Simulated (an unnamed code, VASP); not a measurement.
# The cost of calculations on AuCd

The system is a crystal of composition AuCd. A run at the PBE0 level (8 atoms, 3×3×1 k mesh) needed 82 s in the unnamed code, on 2 threads of an Arm Neoverse V1.

Starting cell: 8 atoms, space group P4_2/ncm, edges of 3.859, 3.859 and 12.179 Å, angles of 90°, 22.67 Å³ per atom. Relaxations of cell and atoms, run with VASP 6.6.1. Settings: plane waves to 600 eV with PAW (Au, Cd); a 5×5×2 k mesh; no spin polarisation.
- PBE: relaxed volume 23.30 Å³/atom, no gap
- PBEsol-D3(BJ): relaxed volume 20.37 Å³/atom, no gap

Another cell: 8 atoms, space group P4_2/ncm, edges of 3.805, 3.805 and 12.010 Å, angles of 90°, 21.74 Å³ per atom. Single point with forces, stress, DOS, Bader charges, populations and fields on a grid, computed with the unnamed code. Settings: plane waves to 420 eV with PAW; a 3×3×1 k mesh; no spin polarisation. PBE0 took 82 s on 2 threads of an Arm Neoverse V1. Result: no gap, pressure 36.0 GPa, largest force 9.936 eV/Å.

The forces show that the atoms are well away from equilibrium.

The PBE0 run was launched with `dft run input.yaml --threads 2 --pin off --max-ram 5120MiB --backend cpu --events-out ev --progress --plain --runs-dir out`.

Each time is the wall time of a single run on a host shared with other jobs, which makes it rough. The unnamed code was a development build of December 2026, and later builds may differ in speed. The 3×3×1 mesh is coarse, and a denser one would cost more. The results hold for the settings shown, and need not be converged.
